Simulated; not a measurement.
# The cost of calculations on C4H8F2Ge

C4H8F2Ge (SMILES CCC=[C](F)[GeH2][F]) has 15 atoms, and is taken here as neutral and with spin multiplicity 1. A run at the CCSD(T)/def2-SVP level (156 basis functions) finished in 69 s, on 4 threads of an Arm Neoverse V1.

Neighbour distances include: Ge–F 1.77 Å, Ge–C 1.96 Å, C–F 1.36 Å, C–C 1.35 to 1.54 Å. Single points, run with an electronic-structure code. Each one ran with 4 threads of an Arm Neoverse V1.

| Method | Basis | Energy (hartree) | Correlation energy (hartree) | Wall time | Notes |
| --- | --- | --- | --- | --- | --- |
| MP2 | def2-TZVPP (346 functions) | −2431.94728 | −1.42360 | 14 s | 15 frozen orbitals |
| CCSD(T) | def2-SVP (156 functions) | −2431.06972 | −1.23551 | 69 s | 15 frozen orbitals |

No cost ratio is given, since the runs differ in settings.

Another geometry was used too. Neighbour distances include: Ge–F 1.75 Å, Ge–C 1.96 Å, C–F 1.36 Å, C–C 1.32 to 1.53 Å. Single point, run with an electronic-structure code. Settings: def2-SVP (156 functions); no search from other starts. r²SCAN-D4 took 2.6 s on 4 threads of an Arm Neoverse V1. Result: energy −2433.21038 hartree.

The CCSD(T)/def2-SVP run was launched with `dft run input.yaml --threads 4 --pin off --max-ram 7830MiB --events-out events.jsonl --progress --plain --runs-dir runs`.

Each time is the wall time of a single run on a host shared with other jobs, which makes it rough. The program was a development build of December 2026, and later builds may differ in speed. Unless noted, its times include a search for a lower state from other starts. Results belong to these settings; their convergence is not shown here.
